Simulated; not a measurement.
Timings for C4H4ClNS: r²SCAN, CCSD(T) and more

C4H4ClNS (SMILES Sc1c[nH]cc1Cl) has 11 atoms, and is taken here as neutral and with spin multiplicity 1. A run at the CCSD(T)/def2-SVP level (126 basis functions) took 43 s, on 2 threads of an Intel Xeon at 2.5 GHz (Skylake/Cascade Lake). Every run below took under a minute.

Neighbour distances include: C–Cl 1.72 Å, C–S 1.76 Å, C–N 1.36 to 1.37 Å, C–C 1.38 to 1.42 Å. Single points, run with an electronic-structure code. Hardware for each run: 2 threads of an Intel Xeon at 2.5 GHz (Skylake/Cascade Lake).

Method   Basis                       Energy (hartree)  Correlation energy (hartree)  Wall time  Notes
MP2      def2-TZVPP (295 functions)  −1066.55507       −1.20363                      29 s       15 frozen orbitals
CCSD(T)  def2-SVP (126 functions)    −1065.86083       −1.03813                      43 s       15 frozen orbitals

No cost ratio is given, since the runs differ in settings.

Another geometry was used too. Neighbour distances include: C–Cl 1.71 Å, C–S 1.76 Å, C–N 1.36 Å, C–C 1.37 to 1.41 Å. Single point, run with an electronic-structure code. Settings: def2-SVP (126 functions); no search from other starts. r²SCAN-D4 took 5.1 s on 2 threads of an Intel Xeon at 2.5 GHz (Skylake/Cascade Lake). Result: energy −1067.36427 hartree, HOMO–LUMO gap 4.97 eV.

The CCSD(T)/def2-SVP run was launched with:
    dft run input.yaml --threads 2 --pin off --max-ram 5220MiB --events-out events.jsonl --progress --plain --runs-dir runs

Each time is the wall time of a single run on a shared host, where other jobs can slow it. The program was a development build of December 2026, and later builds may differ in speed. Unless noted, its times include a search for a lower state from other starts. Results belong to these settings; their convergence is not shown here.
